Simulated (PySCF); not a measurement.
The cost of calculations on C4H4ClF2N

C4H4ClF2N (SMILES N#CC(F)(CF)CCl) has 12 atoms, and is taken here as neutral and with spin multiplicity 1. An NMR calculation at the PBE0/pcSseg-1 level (163 basis functions) took 16 s in PySCF, on 1 thread of an Arm Neoverse V2.

Neighbour distances include: C–Cl 1.78 Å, C–F 1.36 to 1.39 Å, C–N 1.14 Å, C–C 1.46 to 1.54 Å. NMR calculations, run with PySCF 2.14.0 (with in-house routines). Settings: density fitting. Each run used 1 thread of an Arm Neoverse V2.

Method     Basis                     Mean C shielding (ppm)  Mean H shielding (ppm)  HOMO–LUMO gap (eV)  Wall time  Notes
B3LYP      def2-SVP (136 functions)  110.8                   27.52                   8.19                20 s
CAM-B3LYP  6-31G* (124 functions)    116.1                   27.96                   11.50               15 s       also field gradients
PBE0       pcSseg-1 (163 functions)  100.6                   27.09                   8.67                16 s       also field gradients

No ratio to B3LYP/def2-SVP is drawn for CAM-B3LYP/6-31G* or PBE0/pcSseg-1, since the runs differ in settings.

Times are wall-clock times, each measured once on a host shared with other jobs, which makes it rough. The results hold for the settings shown, and need not be converged.
